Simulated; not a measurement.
# TaP2: results and run times by method

The system is a crystal of composition TaP2. A run at the r²SCAN level (6 atoms, 10×10×6 k mesh) needed 42 s, on 1 thread of an Intel Xeon at 2.7 GHz.

Cell: 6 atoms, space group C2/m, edges of 4.742, 4.742 and 7.540 Å, angles of 117.3°, 117.3° and 40.6°, 16.04 Å³ per atom. Single points with forces and stress, run with an electronic-structure code. Settings: a 10×10×6 k mesh; no spin polarisation. Each one ran with 1 thread of an Intel Xeon at 2.7 GHz.

| Method | Basis | Gap (eV) | Pressure (GPa) | Largest force (eV/Å) | Wall time | Notes |
| --- | --- | --- | --- | --- | --- | --- |
| PBE | PAW, 420 eV | none | 0.0 | 0.010 | 2.4 min | also bands on a path, DOS, Bader charges and populations |
| r²SCAN | PAW, 500 eV | none | −1.4 | 0.163 | 42 s |  |

No ratio is drawn from the two times, since the runs differ in settings.

Starting cell: 6 atoms, space group C2/m, edges of 4.837, 4.837 and 7.603 Å, angles of 117.5°, 117.5° and 40°, 16.61 Å³ per atom. Relaxation of cell and atoms, run with an electronic-structure code. Settings: plane waves to 500 eV with PAW; a 6×6×4 k mesh; no spin polarisation. r²SCAN took 69 s on 1 thread of a virtual AMD Turin (Zen 5). Result: relaxed volume 15.94 Å³/atom, no gap.

The r²SCAN (single point) run was launched with `dft run input.yaml --threads 1 --pin off --max-ram 2560MiB --backend cpu --events-out ev --progress --plain --runs-dir out`.

Times are wall-clock times, each measured once on a shared host, where other jobs can slow it. The times of the program are those of a development build of December 2026. The results hold for the settings shown, and need not be converged.
